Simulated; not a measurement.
# How long does HSE06 take for W24AsS47?

The system is a supercell of composition W24AsS47 with a charge of +1 per cell. A run at the HSE06 level (72 atoms, 1×1×1 shifted k mesh) took 54 s, on one NVIDIA H100 GPU and 4 threads of an AMD EPYC 7R13 (Zen 3), building on an earlier run. Every run below took under a minute.

Cell: 72 atoms, edges of 10.833, 10.833 and 12.165 Å, angles of 90°, 90° and 120°, 17.17 Å³ per atom. Single points with forces, computed with an electronic-structure code. Settings: no spin polarisation. Each run used one NVIDIA H100 GPU and 4 threads of an AMD EPYC 7R13 (Zen 3).
- PBE (plane waves to 420 eV with PAW (an earlier set); 2×2×2 shifted mesh; started from an earlier run; also populations and analysis of states): 11 s; gap 0.10 eV, largest force 0.148 eV/Å
- r²SCAN (plane waves to 500 eV with PAW (an earlier set); 2×2×2 shifted mesh): 9.5 s; gap 0.14 eV, largest force 0.432 eV/Å
- HSE06 (plane waves to 420 eV with PAW (an earlier set); 1×1×1 shifted mesh; started from an earlier run; also populations and analysis of states): 54 s; largest force 0.619 eV/Å

No ratio to PBE is drawn for r²SCAN or HSE06, since the runs differ in settings. At one k point in this cell, the results of HSE06 may be off.

Times are wall-clock times, each measured once on a shared host, where other jobs can slow it. Other jobs may have used the GPU too. The program was a development build of December 2026, and later builds may differ in speed. Gaps lie between the cell's highest filled and lowest empty level on the k mesh. Results belong to these settings; their convergence is not shown here.
